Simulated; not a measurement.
# Timings for TaFe: PBE and r²SCAN

The system is a crystal of composition TaFe. A run at the r²SCAN level (2 atoms, 18×18×18 k mesh) finished in 88 s, on 1 thread of an Intel Xeon at 2.8 GHz (Skylake/Cascade Lake). Every run below took under five minutes.

Cell: 2 atoms, space group Pm-3m, edges of 3.066 Å, angles of 90°, 14.41 Å³ per atom. Single points with forces, stress, bands on a path, DOS, Bader charges, populations and fields on a grid, run with an electronic-structure code. Settings: an 18×18×18 k mesh; spin-polarised. Hardware for each run: 1 thread of an Intel Xeon at 2.8 GHz (Skylake/Cascade Lake).

| Method | Basis | Gap (eV) | Pressure (GPa) | Net moment (μB) | Wall time | Notes |
| --- | --- | --- | --- | --- | --- | --- |
| PBE | PAW, 420 eV | none | 0.0 | 0.91 | 40 s | started from an earlier run |
| r²SCAN | PAW, 500 eV | none | −0.9 | 0.98 | 88 s |  |

No cost ratio is given, since the runs differ in settings.

Starting cell: 2 atoms, space group Pm-3m, edges of 3.058 Å, angles of 90°, 14.30 Å³ per atom. Relaxation of cell and atoms, run with an electronic-structure code. Further output: populations. Settings: plane waves to 500 eV with PAW; a 14×14×14 k mesh; spin-polarised. r²SCAN took 65 s on 1 thread of a virtual AMD Turin (Zen 5). Result: relaxed volume 14.36 Å³/atom, no gap, net moment 0.98 μB.

The r²SCAN (single point) run was launched with `dft run input.yaml --threads 1 --pin off --max-ram 2560MiB --backend cpu --events-out ev --progress --plain --runs-dir out`.

Each time is the wall time of a single run on a shared host, where other jobs can slow it. The program was a development build of December 2026, and later builds may differ in speed. With spin, its times can include a search for a lower state. Some runs may not have reached the lowest state. The results hold for the settings shown, and need not be converged.
